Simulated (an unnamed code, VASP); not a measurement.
# How long does r²SCAN take for MoC2?

The system is a crystal of composition MoC2. A relaxation of cell and atoms at the r²SCAN level (3 atoms, 10×10×10 k mesh) took 68 s in the unnamed code, on 1 thread of an Intel Xeon at 2.7 GHz.

Starting cell: 3 atoms, space group I4/mmm, edges of 3.890 Å, angles of 138.3°, 138.3° and 60.4°, 8.58 Å³ per atom. Relaxation of cell and atoms, run with the unnamed code. Settings: plane waves to 500 eV with PAW; a 10×10×10 k mesh; no spin polarisation. r²SCAN took 68 s on 1 thread of an Intel Xeon at 2.7 GHz. Result: relaxed volume 9.33 Å³/atom, no gap.

Starting cell: 3 atoms, space group I4/mmm, edges of 3.651 Å, angles of 129.9°, 129.9° and 73.6°, 9.32 Å³ per atom. Relaxation of cell and atoms, run with VASP 6.6.1. Settings: plane waves to 600 eV with PAW (C, Mo_sv); an 18×18×18 k mesh; no spin polarisation; PBE with 1 MPI rank on an Intel Xeon. Result: relaxed volume 9.33 Å³/atom, no gap.

The r²SCAN run was launched with `dft run input.yaml --threads 1 --pin off --max-ram 2560MiB --backend cpu --events-out ev --progress --plain --runs-dir out`.

Times are wall-clock times, each measured once on a host shared with other jobs, which makes it rough. The unnamed code was a development build of December 2026, and later builds may differ in speed. Results belong to these settings; their convergence is not shown here.
